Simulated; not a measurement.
The cost of calculations on CH4AlBSn

CH4AlBSn has 8 atoms, and is taken here as neutral and with spin multiplicity 1. A run at the r²SCAN-D4/def2-SVP level (92 basis functions) took 5.4 s, on 1 thread of an AMD EPYC (Zen 3). Every run below took under ten seconds.

Neighbour distances include: Sn–C 2.24 Å, Al–C 1.95 Å, B–C 1.39 Å, Sn–H 1.85 Å. Single points, run with an electronic-structure code. Each one ran with 1 thread of an AMD EPYC (Zen 3).

Method     Basis                    Energy (hartree)  Wall time  Notes
r²SCAN-D4  def2-SVP (92 functions)  −521.89792        5.4 s      no search from other starts; core potential
HF         STO-3G (50 functions)    −6266.29381       1.9 s

No ratio is drawn from the two times, since the runs differ in settings.

The r²SCAN-D4/def2-SVP run was launched with:
    dft run input.yaml --threads 1 --pin off --max-ram 2610MiB --events-out events.jsonl --progress --plain --runs-dir runs

Times are wall-clock times, each measured once on a shared host, where other jobs can slow it. The times of the program are those of a development build of December 2026. Unless noted, its times include a search for a lower state from other starts. Results belong to these settings; their convergence is not shown here.
